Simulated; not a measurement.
# What r²SCAN and HSE06 cost for LaHf15O31

The system is a supercell of composition LaHf15O31. A run at the HSE06 level (47 atoms, 1×1×1 shifted k mesh) needed 42 s, on one NVIDIA H100 GPU and 4 threads of an AMD EPYC 7R13 (Zen 3). Every run below took under a minute.

Cell: 47 atoms, edges of 10.192, 10.353 and 5.271 Å, angles of 90°, 99.6° and 90°, 11.67 Å³ per atom. Single points with forces, populations and analysis of states, computed with an electronic-structure code. Settings: a 1×1×1 shifted k mesh; spin-polarised; symmetry off. Hardware for each run: one NVIDIA H100 GPU and 4 threads of an AMD EPYC 7R13 (Zen 3).
- r²SCAN (plane waves to 500 eV with PAW): 9.7 s; gap 1.55 eV, largest force 0.270 eV/Å, net moment 1.00 μB
- HSE06 (plane waves to 420 eV with PAW): 42 s; gap 2.16 eV, largest force 0.268 eV/Å, net moment 1.00 μB

No cost ratio is given, since the runs differ in settings. At one k point in this cell, the results of HSE06 may be off.

The HSE06 run was launched with `dft run in.yaml --threads 4 --pin off --max-ram 42750MiB --runs-dir r --events-out ev --progress --plain --backend cuda --devices 0, --max-vram 37GiB`.

Times are wall-clock times, each measured once on a host shared with other jobs, which makes it rough. Other jobs may have used the GPU too. The program was a development build of December 2026, and later builds may differ in speed. With spin, its times can include a search for a lower state. Gaps lie between the cell's highest filled and lowest empty level on the k mesh. The 1×1×1 mesh is coarse, and a denser one would cost more. Results belong to these settings; their convergence is not shown here.
